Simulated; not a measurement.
# SiH3Te: results and run times by method

SiH3Te has 5 atoms, and is taken here as neutral and with spin multiplicity 2. A run at the CCSD(T)/def2-TZVPP level (134 basis functions) needed 61 s, on 2 threads of an Arm Neoverse V2.

Neighbour distances: Si–Te 2.62 Å, Te–H 1.66 to 1.68 Å, Si–H 1.54 Å. Single points, computed with an electronic-structure code. Settings: def2-TZVPP (134 functions); unrestricted; core potential. Hardware for each run: 2 threads of an Arm Neoverse V2.

| Method | Energy (hartree) | Correlation energy (hartree) | Wall time | Notes |
| --- | --- | --- | --- | --- |
| PBE-D4 | −559.08275 | – | 2.1 s |  |
| r²SCAN-D4 | −559.31287 | – | 6.5 s |  |
| B3LYP-D4 | −559.35579 | – | 2.9 s |  |
| PBE0-D4 | −559.12561 | – | 3.2 s |  |
| ωB97M-V | −559.16905 | – | 12 s |  |
| CCSD(T) | −558.20088 | −0.60380 | 61 s | 9 frozen orbitals |

No ratio to PBE-D4 is drawn for the higher levels, because of different settings or searches for a lower state.

The CCSD(T) run was launched with `dft run in.yaml --threads 2 --pin off --events-out ev --progress --plain --max-ram 4352MiB`.

Each time is the wall time of a single run on a shared host, where other jobs can slow it. The times of the program are those of a development build of December 2026. Unless noted, its times include a search for a lower state from other starts. The results hold for the settings shown, and need not be converged.
